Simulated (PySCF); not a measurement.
# C5H6NO at 2 levels of theory: results, times and hardware

C5H6NO (SMILES CC1([O-])CC1C#N) has 13 atoms, and is taken here with a charge of −1 and with spin multiplicity 1. An NMR calculation at the PBE0/pcseg-1 level (128 basis functions) finished in 10 s in PySCF, on 1 thread of an Arm Neoverse V1. Every run below took under a minute.

Neighbour distances: C–O 1.27 Å, C–N 1.16 Å, C–C 1.38 to 1.68 Å, C–H 1.08 to 1.09 Å. NMR calculations, run with PySCF 2.14.0 (with in-house routines). Settings: density fitting. Each run used 1 thread of an Arm Neoverse V1.
- PBE0 (pcseg-1, 128 functions): 10 s; mean C shielding 135.7 ppm, mean H shielding 30.97 ppm, HOMO–LUMO gap 5.71 eV
- X3LYP (pcSseg-1, 149 functions; also field gradients): 15 s; mean C shielding 121.6 ppm, mean H shielding 30.96 ppm, HOMO–LUMO gap 5.31 eV

No cost ratio is given, since the runs differ in settings.

Each time is the wall time of a single run on a host shared with other jobs, which makes it rough. The results hold for the settings shown, and need not be converged.
